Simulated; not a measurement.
# GeSi2HClF: results and run times by method

GeSi2HClF (SMILES [F][Ge][Cl].[Si][SiH]) has 6 atoms, and is taken here as neutral and with spin multiplicity 2. A run at the r²SCAN-D4/def2-SVP level (105 basis functions) took 3.0 s, on 2 threads of an Intel Xeon 6975P-C (Granite Rapids).

Neighbour distances: Ge–Cl 2.27 Å, Ge–F 1.91 Å, Si–Si 2.17 Å, Si–H 1.49 Å. No bond of normal length joins GeClF and Si2H, which come within 2.94 Å. Single points, computed with an electronic-structure code. Settings: unrestricted. Each run used 2 threads of an Intel Xeon 6975P-C (Granite Rapids).

| Method | Basis | Energy (hartree) | Wall time | Notes |
| --- | --- | --- | --- | --- |
| r²SCAN-D4 | def2-SVP (105 functions) | −3215.80386 | 3.0 s | no search from other starts |
| HF | STO-3G (51 functions) | −3176.01067 | 2.1 s |  |

No ratio is drawn from the two times, since the runs differ in settings. ⟨S²⟩ of the unrestricted determinant reaches 1.24, against 0.75 for a pure spin state.

The r²SCAN-D4/def2-SVP run was launched with `dft run input.yaml --threads 2 --pin off --max-ram 4350MiB --events-out events.jsonl --progress --plain --runs-dir runs`.

Each time is the wall time of a single run on a shared host, where other jobs can slow it. The program was a development build of December 2026, and later builds may differ in speed. Unless noted, its times include a search for a lower state from other starts. The results hold for the settings shown, and need not be converged.
